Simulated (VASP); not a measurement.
# Sr at 3 levels of theory: results, times and hardware

The system is a crystal of composition Sr. A relaxation of cell and atoms at the r²SCAN level (1 atom, 15×15×14 k mesh) took 23 min in VASP, with 1 MPI rank on an AMD EPYC (Zen 5).

Starting cell: 1 atom, space group P6/mmm, edges of 4.156, 4.156 and 3.883 Å, angles of 90°, 90° and 120°, 58.07 Å³ per atom. Relaxations of cell and atoms, run with VASP 6.6.1. Settings: a 15×15×14 k mesh; no spin polarisation.
- PBE (plane waves to 600 eV with PAW (Sr_sv)): 7.2 min with 1 MPI rank on an Intel Xeon Platinum 8259CL (Cascade Lake); relaxed volume 55.15 Å³/atom, no gap
- PBEsol (plane waves to 600 eV with PAW (Sr_sv)): 18 min with 1 MPI rank on a virtual AMD Turin; relaxed volume 51.63 Å³/atom, no gap
- r²SCAN (plane waves to 550 eV with PAW (Sr_sv)): 23 min with 1 MPI rank on an AMD EPYC (Zen 5); relaxed volume 55.43 Å³/atom, no gap

No ratio to PBE is drawn for r²SCAN, since the runs differ in hardware and settings. The time of r²SCAN includes a first relaxation with PBE, which took 3.5 min. A busy host probably lengthened the run of PBEsol.

Each step of the r²SCAN run was launched with `mpirun -np 1 vasp_std > vasp.out`.

Times are wall-clock times, each measured once on a shared host, where other jobs can slow it. Results belong to these settings; their convergence is not shown here.
